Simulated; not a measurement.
# La4Rh3 at 2 levels of theory: results, times and hardware

The system is a crystal of composition La4Rh3. A run at the r²SCAN level (14 atoms, 5×5×5 k mesh) finished in 85 s, on 1 thread of an Intel Xeon 6975P-C (Granite Rapids). Every run below took under five minutes.

Cell: 14 atoms, space group I-43d, edges of 7.782 Å, angles of 109.5°, 25.91 Å³ per atom. Single points with forces and stress, computed with an electronic-structure code. Settings: no spin polarisation.

| Method | Basis | k mesh | Gap (eV) | Pressure (GPa) | Largest force (eV/Å) | Wall time | Hardware | Notes |
| --- | --- | --- | --- | --- | --- | --- | --- | --- |
| PBE | PAW, 420 eV | 4×4×4 | none | 1.0 | 0.120 | 37 s | 1 thread, Arm Neoverse V2 |  |
| r²SCAN | PAW, 500 eV | 5×5×5 | none | 0.0 | 0.013 | 85 s | 1 thread, Intel Xeon 6975P-C (Granite Rapids) | also populations and field gradients |

No cost ratio is given, since the runs differ in hardware and settings.

Starting cell: 14 atoms, space group I-43d, edges of 7.760 Å, angles of 109.5°, 25.70 Å³ per atom. Relaxation of cell and atoms, computed with an electronic-structure code. Settings: plane waves to 500 eV with PAW (an earlier set); a 5×5×5 k mesh; no spin polarisation. r²SCAN took 1.7 min on 4 threads of an Intel Xeon Platinum 8488C (Sapphire Rapids). Result: relaxed volume 25.95 Å³/atom, no gap.

The r²SCAN (single point) run was launched with `dft run input.yaml --threads 1 --pin off --max-ram 2560MiB --backend cpu --events-out ev --progress --plain --runs-dir out`.

Times are wall-clock times, each measured once on a shared host, where other jobs can slow it. The times of the program are those of a development build of December 2026. Results belong to these settings; their convergence is not shown here.
